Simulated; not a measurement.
# What PBE and PBE0 cost for C7H17In

C7H17In has 25 atoms, and is taken here as neutral and with spin multiplicity 3, which need not be its ground state. A run at the PBE0-D4/def2-TZVP level (369 basis functions) finished in 1.7 min, on 4 threads of an Arm Neoverse V2. Every run below took under five minutes.

Neighbour distances: In–C 2.22 Å, C–C 1.53 to 1.54 Å, C–H 1.11 Å. Single points, computed with an electronic-structure code. Settings: def2-TZVP (369 functions); unrestricted; no search from other starts; core potential. Each one ran with 4 threads of an Arm Neoverse V2.

| Method | Energy (hartree) | Wall time | Notes |
| --- | --- | --- | --- |
| PBE-D4 | −466.67112 | 17 s | started from an earlier run |
| r²SCAN-D4 | −466.94882 | 56 s | started from an earlier run |
| PBE0-D4 | −466.71149 | 1.7 min |  |

No ratio to PBE-D4 is drawn for r²SCAN-D4 or PBE0-D4, because of different settings or a start from an earlier run.

The PBE0-D4 run was launched with `dft run in.yaml --threads 4 --pin off --events-out ev --progress --plain --max-ram 6963MiB`.

Times are wall-clock times, each measured once on a host shared with other jobs, which makes it rough. The times of the program are those of a development build of December 2026. The results hold for the settings shown, and need not be converged.
